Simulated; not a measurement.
# Mg24AsF47 at 2 levels of theory: results, times and hardware

The system is a supercell of composition Mg24AsF47 with a charge of −2 per cell. A run at the HSE06 level (72 atoms, 1×1×1 shifted k mesh) needed 13 s, on one NVIDIA GB200 GPU and 8 threads of an Arm Neoverse V2. Every run below took under a minute.

Cell: 72 atoms, edges of 9.277, 9.277 and 9.187 Å, angles of 90°, 10.98 Å³ per atom. Single point with forces, populations and analysis of states, run with an electronic-structure code. Settings: plane waves to 420 eV with PAW; a 1×1×1 shifted k mesh; no spin polarisation; symmetry off. HSE06 took 13 s on one NVIDIA GB200 GPU and 8 threads of an Arm Neoverse V2. Result: gap 4.18 eV, largest force 0.110 eV/Å.

Starting cell: 72 atoms, edges of 9.277, 9.277 and 9.187 Å, angles of 90°, 10.98 Å³ per atom. Its atoms' positions may differ from those above. Relaxation of the atoms, computed with an electronic-structure code. Further output: populations. Settings: plane waves to 420 eV with PAW; a 1×1×1 shifted k mesh; no spin polarisation; symmetry off. PBEsol took 8.5 s on one NVIDIA GB200 GPU and 8 threads of an Arm Neoverse V2. Result: gap 2.88 eV.

The HSE06 run was launched with `dft run in.yaml --threads 8 --pin off --max-ram 118750MiB --runs-dir r --events-out ev --progress --plain --backend cuda --devices 0, --max-vram 170GiB`.

Each time is the wall time of a single run on a shared host, where other jobs can slow it. Other jobs may have used the GPU too. The times of the program are those of a development build of December 2026. Gaps lie between the cell's highest filled and lowest empty level on the k mesh. The results hold for the settings shown, and need not be converged.
